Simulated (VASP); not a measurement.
# What PBE and r²SCAN cost for LiAlH4

The system is a periodic cell of composition LiAlH4. A run at the r²SCAN level (24 atoms, 4×4×2 k mesh) finished in 45 min in VASP, with 1 MPI rank on an AMD EPYC (Zen 5).

Cell: 24 atoms, space group P222_1, edges of 5.606, 6.045 and 11.879 Å, angles of 90°, 16.77 Å³ per atom. Single points with forces and stress, run with VASP 6.6.1. Settings: a 4×4×2 k mesh; no spin polarisation.
- PBE (plane waves to 750 eV with PAW (Al, H, Li_sv)): 7.6 min with 1 MPI rank on an Intel Xeon (Emerald Rapids); gap 4.84 eV, pressure 0.0 GPa, largest force 0.014 eV/Å
- r²SCAN (plane waves to 830 eV with PAW (Al, H, Li_sv)): 45 min with 1 MPI rank on an AMD EPYC (Zen 5); gap 5.26 eV, pressure −0.6 GPa, largest force 0.148 eV/Å

No cost ratio is given, since the runs differ in hardware and settings. The time of r²SCAN includes a first step with PBE, which took 8.5 min.

Each step of the r²SCAN run was launched with `mpirun -np 1 vasp_std > vasp.out`.

Times are wall-clock times, each measured once on a shared host, where other jobs can slow it. Gaps are read on the k mesh, which can miss the band edges. Results belong to these settings; their convergence is not shown here.
